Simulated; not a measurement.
GeSi2H5: results and run times by method

GeSi2H5 (SMILES [SiH2][SiH]=[GeH2]) has 8 atoms, and is taken here as neutral and with spin multiplicity 2. A run at the r²SCAN-D4/def2-SVP level (93 basis functions) needed 2.9 s, on 2 threads of an Intel Xeon Platinum 8259CL (Cascade Lake). Every run below took under ten seconds.

Neighbour distances: Ge–Si 2.40 Å, Si–Si 2.25 Å, Ge–H 1.61 to 1.63 Å, Si–H 1.47 to 1.50 Å. Single points, run with an electronic-structure code. Settings: unrestricted. Hardware for each run: 2 threads of an Intel Xeon Platinum 8259CL (Cascade Lake).

Method     Basis                    Energy (hartree)  Wall time  Notes
r²SCAN-D4  def2-SVP (93 functions)  −2658.37092       2.9 s      no search from other starts
HF         STO-3G (41 functions)    −2625.68494       0.75 s

No ratio is drawn from the two times, since the runs differ in settings.

The r²SCAN-D4/def2-SVP run was launched with:
    dft run input.yaml --threads 2 --pin off --max-ram 4350MiB --events-out events.jsonl --progress --plain --runs-dir runs

Each time is the wall time of a single run on a shared host, where other jobs can slow it. The program was a development build of December 2026, and later builds may differ in speed. Unless noted, its times include a search for a lower state from other starts. Results belong to these settings; their convergence is not shown here.
